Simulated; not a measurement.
# What PBE and HSE06 cost for Mo24HS48

The system is a supercell of composition Mo24HS48 with a charge of −1 per cell. A run at the HSE06 level (73 atoms, 1×1×1 shifted k mesh) finished in 24 s, on one NVIDIA H100 GPU and 4 threads of an AMD EPYC 7R13 (Zen 3), building on an earlier run.

Cell: 73 atoms, edges of 10.816, 10.816 and 12.083 Å, angles of 90°, 90° and 120°, 16.77 Å³ per atom. Single points with forces, run with an electronic-structure code. Settings: no spin polarisation. Each run used one NVIDIA H100 GPU and 4 threads of an AMD EPYC 7R13 (Zen 3).

| Method | Basis | k mesh | Gap (eV) | Largest force (eV/Å) | Wall time | Notes |
| --- | --- | --- | --- | --- | --- | --- |
| PBE | PAW (an earlier set), 420 eV | 2×2×2 shifted | 0.43 | 0.134 | 13 s | started from an earlier run; also populations and analysis of states |
| r²SCAN | PAW (an earlier set), 500 eV | 1×1×1 shifted | 0.70 | 0.302 | 7.3 s |  |
| HSE06 | PAW (an earlier set), 420 eV | 1×1×1 shifted | 1.07 | 0.582 | 24 s | started from an earlier run; also populations and analysis of states |

No ratio to PBE is drawn for r²SCAN or HSE06, since the runs differ in settings.

Times are wall-clock times, each measured once on a host shared with other jobs, which makes it rough. Other jobs may have used the GPU too. The times of the program are those of a development build of December 2026. Gaps lie between the cell's highest filled and lowest empty level on the k mesh. Results belong to these settings; their convergence is not shown here.
